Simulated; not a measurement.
# Sn6S12 at 5 levels of theory: results, times and hardware

Sn6S12 has 18 atoms, and is taken here as neutral and with spin multiplicity 1. A run at the RPA@PBE/def2-SVP level (372 basis functions) needed 7.5 s, on one NVIDIA H100 GPU and 2 threads of an AMD EPYC 7R13 (Zen 3), building on an earlier run. Every run below took under ten seconds.

Neighbour distances: Sn–Sn 3.46 Å, Sn–S 2.26 to 2.96 Å, S–S 2.08 to 2.13 Å. Single points, run with an electronic-structure code. Settings: no search from other starts; core potential; started from an earlier run. Hardware for each run: one NVIDIA H100 GPU and 2 threads of an AMD EPYC 7R13 (Zen 3).

| Method | Basis | Energy (hartree) | Correlation energy (hartree) | HOMO–LUMO gap (eV) | Wall time | Notes |
| --- | --- | --- | --- | --- | --- | --- |
| PBE-D4 | def2-SVP (372 functions) | −6061.29051 | – | 1.07 | 3.7 s |  |
| r²SCAN-D4 | def2-TZVP (744 functions) | −6065.10949 | – | 1.32 | 7.5 s | density fitting |
| PBE0-D4 | def2-SVP (372 functions) | −6061.66957 | – | 2.61 | 5.5 s |  |
| MP2 | def2-SVP (372 functions) | −6051.55851 | −2.15818 | – | 5.0 s | 84 frozen orbitals |
| RPA@PBE | def2-SVP (372 functions) | −6052.64088 | −3.50559 | – | 7.5 s | 84 frozen orbitals |

No ratio to PBE-D4/def2-SVP is drawn for the higher levels, because of different settings or a start from an earlier run.

The RPA@PBE/def2-SVP run was launched with `dft run in.yaml --threads 2 --pin off --events-out ev --progress --plain --max-ram 22528MiB --backend cuda --devices 0, --max-vram 18GiB`.

Times are wall-clock times, each measured once on a shared host, where other jobs can slow it. Other jobs may have used the GPU too. The times of the program are those of a development build of December 2026. Results belong to these settings; their convergence is not shown here.
